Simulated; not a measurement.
# What r²SCAN and PBE0 cost for Ga2P2H

Ga2P2H (SMILES [P-]1[Ga]2[PH][Ga]12) has 5 atoms, and is taken here with a charge of −1 and with spin multiplicity 3, which need not be its ground state. A run at the PBE0/def2-TZVPD level (203 basis functions) took 21 s, on 2 threads of an Intel Xeon 6975P-C (Granite Rapids).

Neighbour distances: Ga–Ga 2.92 Å, Ga–P 2.33 to 2.48 Å, P–H 1.45 Å. Single point, computed with an electronic-structure code. Settings: def2-TZVPD (203 functions); unrestricted. PBE0 took 21 s on 2 threads of an Intel Xeon 6975P-C (Granite Rapids). Result: energy −4532.33920 hartree.

Another geometry was used too. Neighbour distances: Ga–Ga 2.77 Å, Ga–P 2.27 to 2.40 Å, P–H 1.44 Å. Single point, run with an electronic-structure code. Settings: def2-SVPD (132 functions); unrestricted; no search from other starts. r²SCAN-D4 took 3.0 s on 2 threads of an Intel Xeon 6975P-C (Granite Rapids). Result: energy −4532.32497 hartree.

The highest filled level lies above zero in at least one run, where the extra charge is then held only by the finite basis.

The PBE0/def2-TZVPD run was launched with `dft run input.yaml --threads 2 --pin off --max-ram 4350MiB --events-out events.jsonl --progress --plain --runs-dir runs`.

Times are wall-clock times, each measured once on a host shared with other jobs, which makes it rough. The program was a development build of December 2026, and later builds may differ in speed. Unless noted, its times include a search for a lower state from other starts. The results hold for the settings shown, and need not be converged.
